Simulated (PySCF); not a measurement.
# What PBE0 and B3LYP cost for C3H10AlAs

C3H10AlAs (SMILES C=[C](C)[AlH2-][AsH3+]) has 15 atoms, and is taken here as neutral and with spin multiplicity 1. A TDDFT calculation at the B3LYP/def2-SVPD level (202 basis functions) needed 24 s in PySCF, on 1 thread of an Intel Xeon Platinum 8488C (Sapphire Rapids).

Neighbour distances include: Al–As 2.65 Å, Al–C 1.98 Å, C–C 1.34 to 1.50 Å, As–H 1.51 Å. TDDFT calculation with polarisability, computed with PySCF 2.14.0 (with in-house routines). Settings: def2-SVPD (202 functions); density fitting; continuum solvent, chloroform. B3LYP (6 singlets) took 24 s on 1 thread of an Intel Xeon Platinum 8488C (Sapphire Rapids). Result: lowest singlet excitation 5.53 eV, HOMO–LUMO gap 6.35 eV.

Another geometry was used too. Neighbour distances include: Al–As 2.65 Å, Al–C 2.00 Å, C–C 1.34 to 1.50 Å, As–H 1.49 to 1.50 Å. TDDFT calculation with polarisability, computed with PySCF 2.14.0 (with in-house routines). Settings: def2-SVPD (202 functions); density fitting. PBE0 (6 singlets and 2 triplets) took 21 s on 1 thread of an Arm Neoverse V2. Result: lowest singlet excitation 5.18 eV, HOMO–LUMO gap 6.20 eV.

Each time is the wall time of a single run on a shared host, where other jobs can slow it. Results belong to these settings; their convergence is not shown here.
